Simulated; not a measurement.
# Timings for Au2F3: PBE, CCSD(T) and more

Au2F3 has 5 atoms, and is taken here as neutral and with spin multiplicity 2. A run at the CCSD(T)/def2-SVP level (106 basis functions) needed 59 s, on 4 threads of an Intel Xeon at 2.6 GHz, building on an earlier run. Every run below took under a minute.

Neighbour distances: Au–Au 2.73 Å, Au–F 1.91 to 2.06 Å. Single points, computed with an electronic-structure code. Settings: unrestricted; no search from other starts; core potential; started from an earlier run. Each run used 4 threads of an Intel Xeon at 2.6 GHz.

| Method | Basis | Energy (hartree) | Correlation energy (hartree) | Dipole (D) | Wall time | Notes |
| --- | --- | --- | --- | --- | --- | --- |
| PBE-D4 | def2-TZVP (173 functions) | −570.93209 | – | 2.44 | 2.4 s | also forces |
| B97M-V | def2-TZVP (173 functions) | −570.98283 | – | – | 7.0 s |  |
| r²SCAN-D4 | def2-TZVP (173 functions) | −571.11731 | – | – | 4.1 s |  |
| B3LYP-D4 | def2-TZVP (173 functions) | −571.20862 | – | – | 3.2 s |  |
| PBE0-D4 | def2-TZVP (173 functions) | −570.80501 | – | – | 3.3 s |  |
| r²SCANh-D4 | def2-TZVP (173 functions) | −571.03944 | – | – | 4.7 s |  |
| MP2 | def2-TZVP (173 functions) | −569.57478 | −1.61653 | – | 3.1 s | 3 frozen orbitals |
| CCSD(T) | def2-SVP (106 functions) | −568.83464 | −1.27454 | – | 59 s | 3 frozen orbitals |

No ratio to PBE-D4/def2-TZVP is drawn for the higher levels, since the runs differ in settings.

The CCSD(T)/def2-SVP run was launched with `dft run in.yaml --threads 4 --pin off --events-out ev --progress --plain --max-ram 4787MiB`.

Times are wall-clock times, each measured once on a shared host, where other jobs can slow it. The program was a development build of December 2026, and later builds may differ in speed. The results hold for the settings shown, and need not be converged.
